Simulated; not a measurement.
# The cost of calculations on CHNTe

CHNTe (SMILES C#[N+][Te-]) has 4 atoms, and is taken here as neutral and with spin multiplicity 1. A run at the CCSD(T)/def2-TZVPP level (126 basis functions) needed 6.0 s, on 2 threads of an Arm Neoverse V1.

Neighbour distances: N–Te 1.89 Å, C–N 1.17 Å, C–H 1.05 Å. Single points, computed with an electronic-structure code. Each run used 2 threads of an Arm Neoverse V1.

| Method | Basis | Energy (hartree) | Wall time | Notes |
| --- | --- | --- | --- | --- |
| r²SCAN-D4 | def2-SVP (59 functions) | −361.38569 | 0.80 s | no search from other starts; core potential |
| HF | STO-3G (38 functions) | −6638.77329 | 0.20 s |  |

No ratio is drawn from the two times, since the runs differ in settings.

Another geometry was used too. Neighbour distances: N–Te 2.01 Å, C–N 1.15 Å, C–H 1.06 Å. Single point, run with an electronic-structure code. Settings: def2-TZVPP (126 functions); core potential. CCSD(T) (6 frozen orbitals) took 6.0 s on 2 threads of an Arm Neoverse V1. Result: energy −360.69187 hartree, correlation energy −0.80927 hartree.

The CCSD(T)/def2-TZVPP run was launched with `dft run input.yaml --threads 2 --pin off --max-ram 4350MiB --events-out events.jsonl --progress --plain --runs-dir runs`.

Times are wall-clock times, each measured once on a shared host, where other jobs can slow it. The times of the program are those of a development build of December 2026. Unless noted, its times include a search for a lower state from other starts. The results hold for the settings shown, and need not be converged.
